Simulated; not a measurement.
Timings for CdGa26P27: r²SCAN and HSE06

The system is a supercell of composition CdGa26P27 with a charge of −1 per cell. A run at the HSE06 level (54 atoms, 1×1×1 shifted k mesh) needed 26 s, on one NVIDIA H100 GPU and 4 threads of an AMD EPYC 7R13 (Zen 3). Every run below took under a minute.

Cell: 54 atoms, edges of 11.537 Å, angles of 60°, 20.11 Å³ per atom. Single points with forces, populations and analysis of states, computed with an electronic-structure code. Settings: a 1×1×1 shifted k mesh; no spin polarisation; symmetry off. Each run used one NVIDIA H100 GPU and 4 threads of an AMD EPYC 7R13 (Zen 3).

Method  Basis        Gap (eV)  Largest force (eV/Å)  Wall time
r²SCAN  PAW, 500 eV  1.98      0.133                 7.3 s
HSE06   PAW, 420 eV  –         0.102                 26 s

No ratio is drawn from the two times, since the runs differ in settings. At one k point in this cell, the results of HSE06 may be off.

The HSE06 run was launched with:
    dft run in.yaml --threads 4 --pin off --max-ram 42750MiB --runs-dir r --events-out ev --progress --plain --backend cuda --devices 0, --max-vram 37GiB

Each time is the wall time of a single run on a shared host, where other jobs can slow it. Other jobs may have used the GPU too. The times of the program are those of a development build of December 2026. Gaps lie between the cell's highest filled and lowest empty level on the k mesh. Results belong to these settings; their convergence is not shown here.
